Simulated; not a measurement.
# What PBE and PBE0 cost for Cd12H30S12

Cd12H30S12 has 54 atoms, and is taken here as neutral and with spin multiplicity 1. A run at the PBE0-D4/def2-TZVP level (1104 basis functions) took 7.0 s, on one NVIDIA H100 GPU and 11 threads of an AMD EPYC 7R13 (Zen 3), building on an earlier run. Every run below took under ten seconds.

Neighbour distances: Cd–Cd 3.22 to 3.23 Å, Cd–S 2.43 to 3.09 Å, Cd–H 1.67 to 1.72 Å, S–H 1.35 to 1.37 Å. Single points, computed with an electronic-structure code. Settings: def2-TZVP (1104 functions); no search from other starts; density fitting; core potential; started from an earlier run. Each one ran with one NVIDIA H100 GPU and 11 threads of an AMD EPYC 7R13 (Zen 3).

| Method | Energy (hartree) | HOMO–LUMO gap (eV) | Dipole (D) | Wall time | Notes |
| --- | --- | --- | --- | --- | --- |
| PBE-D4 | −6807.90966 | 2.99 | 3.69 | 6.0 s | also forces |
| r²SCAN-D4 | −6810.31504 | 3.44 | – | 6.0 s |  |
| PBE0-D4 | −6808.20252 | 4.79 | – | 7.0 s |  |

No ratio to PBE-D4 is drawn for r²SCAN-D4 or PBE0-D4, since the runs differ in settings.

The PBE0-D4 run was launched with `dft run in.yaml --threads 11 --pin off --events-out ev --progress --plain --max-ram 166912MiB --backend cuda --devices 0, --max-vram 75GiB`.

Times are wall-clock times, each measured once on a host shared with other jobs, which makes it rough. The times of the program are those of a development build of December 2026. The results hold for the settings shown, and need not be converged.
